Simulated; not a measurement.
Timings for CH6AlMgN: HF and r²SCAN

CH6AlMgN (SMILES C[NH][Al+][MgH2-]) has 10 atoms, and is taken here as neutral and with spin multiplicity 1. A run at the r²SCAN-D4/def2-SVP level (94 basis functions) needed 2.1 s, on 2 threads of an Arm Neoverse V1.

Neighbour distances include: Mg–Al 2.65 Å, Al–N 1.80 Å, C–N 1.47 Å, Mg–H 1.65 Å. Single points, run with an electronic-structure code. Each run used 2 threads of an Arm Neoverse V1.

Method     Basis                    Energy (hartree)  Wall time  Notes
r²SCAN-D4  def2-SVP (94 functions)  −538.59063        2.1 s      no search from other starts
HF         STO-3G (34 functions)    −530.69773        0.12 s

No ratio is drawn from the two times, since the runs differ in settings.

The r²SCAN-D4/def2-SVP run was launched with:
    dft run input.yaml --threads 2 --pin off --max-ram 4350MiB --events-out events.jsonl --progress --plain --runs-dir runs

Each time is the wall time of a single run on a host shared with other jobs, which makes it rough. The program was a development build of December 2026, and later builds may differ in speed. Unless noted, its times include a search for a lower state from other starts. Results belong to these settings; their convergence is not shown here.
